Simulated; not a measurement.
# How long does CCSD(T) take for C2H4FGe?

C2H4FGe has 8 atoms, and is taken here with a charge of +1 and with spin multiplicity 1. A run at the CCSD(T)/def2-TZVP level (165 basis functions) took 57 s, on 2 threads of an Arm Neoverse V1. Every run below took under a minute.

Neighbour distances include: Ge–F 2.02 Å, Ge–C 2.02 Å, C–F 1.58 Å, C–C 1.49 Å. Single points, run with an electronic-structure code. Each run used 2 threads of an Arm Neoverse V1.
- r²SCAN-D4 (def2-SVP, 94 functions; no search from other starts): 1.9 s; energy −2254.63888 hartree
- HF (STO-3G, 37 functions): 0.18 s; energy −2226.69078 hartree

No cost ratio is given, since the runs differ in settings.

Another geometry was used too. Neighbour distances include: Ge–F 2.02 Å, Ge–C 1.98 Å, C–F 1.53 Å, C–C 1.49 Å. Single point, run with an electronic-structure code. Settings: def2-TZVP (165 functions). CCSD(T) (12 frozen orbitals) took 57 s on 2 threads of an Arm Neoverse V1. Result: energy −2253.47581 hartree, correlation energy −0.83971 hartree.

The CCSD(T)/def2-TZVP run was launched with `dft run input.yaml --threads 2 --pin off --max-ram 4350MiB --events-out events.jsonl --progress --plain --runs-dir runs`.

Each time is the wall time of a single run on a shared host, where other jobs can slow it. The times of the program are those of a development build of December 2026. Unless noted, its times include a search for a lower state from other starts. The results hold for the settings shown, and need not be converged.
